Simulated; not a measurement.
SiPHO: results and run times by method

SiPHO has 4 atoms, and is taken here as neutral and with spin multiplicity 3, which need not be its ground state. A run at the CCSDT(Q)/cc-pVDZ level (55 basis functions) took 24 s, on one NVIDIA H100 GPU and 2 threads of an AMD EPYC 7R13 (Zen 3). Every run below took under a minute.

Neighbour distances: Si–P 2.06 Å, P–O 1.64 Å, O–H 0.96 Å. Single points, run with an electronic-structure code. Settings: cc-pVDZ (55 functions); unrestricted.

Method    Energy (hartree)  Correlation energy (hartree)  Wall time  Hardware                                            Notes
PBE       −706.18973        –                             3.7 s      1 thread, AMD EPYC 7R13 (Zen 3)
r²SCAN    −706.47877        –                             9.5 s      1 thread, AMD EPYC 7R13 (Zen 3)
HF        −705.03004        –                             2.3 s      1 thread, AMD EPYC 7R13 (Zen 3)
B3LYP     −706.60118        –                             4.5 s      1 thread, AMD EPYC 7R13 (Zen 3)
PBE0      −706.23914        –                             3.0 s      1 thread, AMD EPYC 7R13 (Zen 3)
ωB97M-V   −706.50795        –                             18 s       1 thread, AMD EPYC 7R13 (Zen 3)
B2PLYP    −706.24402        –                             3.7 s      1 thread, AMD EPYC 7R13 (Zen 3)                     11 frozen orbitals
RPA@PBE   −705.58810        −0.59573                      5.5 s      1 thread, AMD EPYC 7R13 (Zen 3)                     11 frozen orbitals
CCSD(T)   −705.42521        −0.39518                      18 s       1 thread, AMD EPYC 7R13 (Zen 3)                     11 frozen orbitals
CCSDT(Q)  −705.42830        −0.39826                      24 s       1 × NVIDIA H100 + 2 threads, AMD EPYC 7R13 (Zen 3)  11 frozen orbitals

No ratio to PBE is drawn for the higher levels, because of different hardware or searches for a lower state. CCSDT(Q) lies 3.09 millihartree below CCSD(T).

The CCSDT(Q) run was launched with:
    dft run in.yaml --threads 2 --pin off --events-out ev --progress --plain --max-ram 24576MiB --backend cuda --devices 0, --max-vram 18GiB

Times are wall-clock times, each measured once on a host shared with other jobs, which makes it rough. Other jobs may have used the GPU too. The program was a development build of December 2026, and later builds may differ in speed. Unless noted, its times include a search for a lower state from other starts. The results hold for the settings shown, and need not be converged.
